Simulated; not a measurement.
In2BiAs: results and run times by method

The system is a crystal of composition In2BiAs. A run at the HSE06 level (4 atoms, 4×4×4 k mesh) took 1.8 min, on 2 threads of an AMD EPYC 9R45 (Zen 5). Every run below took under five minutes.

Cell: 4 atoms, space group P-4m2, edges of 4.544, 4.544 and 6.447 Å, angles of 90°, 33.28 Å³ per atom. Single points with forces, stress and bands on a path, computed with an electronic-structure code. Settings: no spin polarisation. Each run used 2 threads of an AMD EPYC 9R45 (Zen 5).

Method  Basis        k mesh  Gap (eV)  Pressure (GPa)  Largest force (eV/Å)  Wall time  Notes
PBE     PAW, 420 eV  6×6×4   none      1.7             0.036                 6.0 s
r²SCAN  PAW, 500 eV  6×6×4   none      0.0             0.000                 7.6 s
HSE06   PAW, 420 eV  4×4×4   none      0.0             0.024                 1.8 min    also fields on a grid

No ratio to PBE is drawn for r²SCAN or HSE06, since the runs differ in settings.

Starting cell: 4 atoms, space group P-4m2, edges of 4.606, 4.606 and 6.539 Å, angles of 90°, 34.67 Å³ per atom. Relaxation of cell and atoms, computed with an electronic-structure code. Further output: fields on a grid. Settings: plane waves to 500 eV with PAW; a 6×6×4 k mesh; no spin polarisation. r²SCAN took 37 s on 2 threads of an AMD EPYC 9R45 (Zen 5). Result: relaxed volume 33.28 Å³/atom, no gap.

The HSE06 run was launched with:
    dft run input.yaml --threads 2 --pin off --max-ram 2211MiB --backend cpu --events-out ev --progress --plain --runs-dir out

Each time is the wall time of a single run on a host shared with other jobs, which makes it rough. The times of the program are those of a development build of December 2026. Results belong to these settings; their convergence is not shown here.
